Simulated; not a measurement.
# How long does CCSD(T) take for C3H8BOP?

C3H8BOP (SMILES C=CCOBP) has 14 atoms, and is taken here as neutral and with spin multiplicity 1. A run at the CCSD(T)/def2-SVP level (128 basis functions) took 32 s, on 2 threads of an Intel Xeon at 2.7 GHz. Every run below took under a minute.

Neighbour distances include: B–P 1.92 Å, C–O 1.42 Å, B–O 1.36 Å, C–C 1.34 to 1.50 Å. Single points, run with an electronic-structure code. Hardware for each run: 2 threads of an Intel Xeon at 2.7 GHz.

| Method | Basis | Energy (hartree) | Correlation energy (hartree) | Wall time | Notes |
| --- | --- | --- | --- | --- | --- |
| MP2 | def2-TZVPP (309 functions) | −559.63347 | −0.98393 | 18 s | 10 frozen orbitals |
| CCSD(T) | def2-SVP (128 functions) | −559.17844 | −0.89287 | 32 s | 10 frozen orbitals |

No cost ratio is given, since the runs differ in settings.

Another geometry was used too. Neighbour distances include: B–P 1.91 Å, C–O 1.41 Å, B–O 1.32 Å, C–C 1.32 to 1.50 Å. Single point, run with an electronic-structure code. Settings: def2-SVP (128 functions); no search from other starts. r²SCAN-D4 took 3.0 s on 2 threads of an Intel Xeon at 2.7 GHz. Result: energy −560.13346 hartree.

The CCSD(T)/def2-SVP run was launched with `dft run input.yaml --threads 2 --pin off --max-ram 4350MiB --events-out events.jsonl --progress --plain --runs-dir runs`.

Times are wall-clock times, each measured once on a shared host, where other jobs can slow it. The times of the program are those of a development build of December 2026. Unless noted, its times include a search for a lower state from other starts. Results belong to these settings; their convergence is not shown here.
